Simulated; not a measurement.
# Timings for Li9N4: PBE, CCSD(T) and more

Li9N4 has 13 atoms, and is taken here with a charge of −1 and with spin multiplicity 1. A run at the CCSD(T)/def2-SVPD level (188 basis functions) needed 3.6 min, on 4 threads of an Arm Neoverse V1, building on an earlier run. Every run below took under five minutes.

Neighbour distances: N–N 1.11 to 1.21 Å, Li–N 1.85 to 2.34 Å, Li–Li 2.79 to 3.20 Å. Single points, computed with an electronic-structure code. Settings: no search from other starts; started from an earlier run. Each one ran with 4 threads of an Arm Neoverse V1.

| Method | Basis | Energy (hartree) | Correlation energy (hartree) | HOMO–LUMO gap (eV) | Wall time | Notes |
| --- | --- | --- | --- | --- | --- | --- |
| PBE-D4 | def2-TZVPD (301 functions) | −286.47238 | – | 0.51 | 7.5 s | also forces |
| r²SCAN-D4 | def2-TZVPD (301 functions) | −286.73085 | – | 0.64 | 13 s |  |
| HF | def2-TZVPD (301 functions) | −284.96780 | – | 3.64 | 14 s |  |
| PBE0-D4 | def2-TZVPD (301 functions) | −286.47451 | – | 1.65 | 13 s |  |
| ωB97X-V | def2-TZVPD (301 functions) | −286.74105 | – | 3.91 | 34 s |  |
| PBE-QIDH | def2-TZVPD (301 functions) | −286.44575 | – | – | 15 s | 4 frozen orbitals |
| MP2 | def2-TZVPD (301 functions) | −286.19906 | −1.23126 | – | 15 s | 4 frozen orbitals |
| CCSD(T) | def2-SVPD (188 functions) | −285.60086 | −0.94432 | – | 3.6 min | 4 frozen orbitals |

No ratio to PBE-D4/def2-TZVPD is drawn for the higher levels, since the runs differ in settings.

The CCSD(T)/def2-SVPD run was launched with `dft run in.yaml --threads 4 --pin off --events-out ev --progress --plain --max-ram 4787MiB`.

Each time is the wall time of a single run on a shared host, where other jobs can slow it. The program was a development build of December 2026, and later builds may differ in speed. The results hold for the settings shown, and need not be converged.
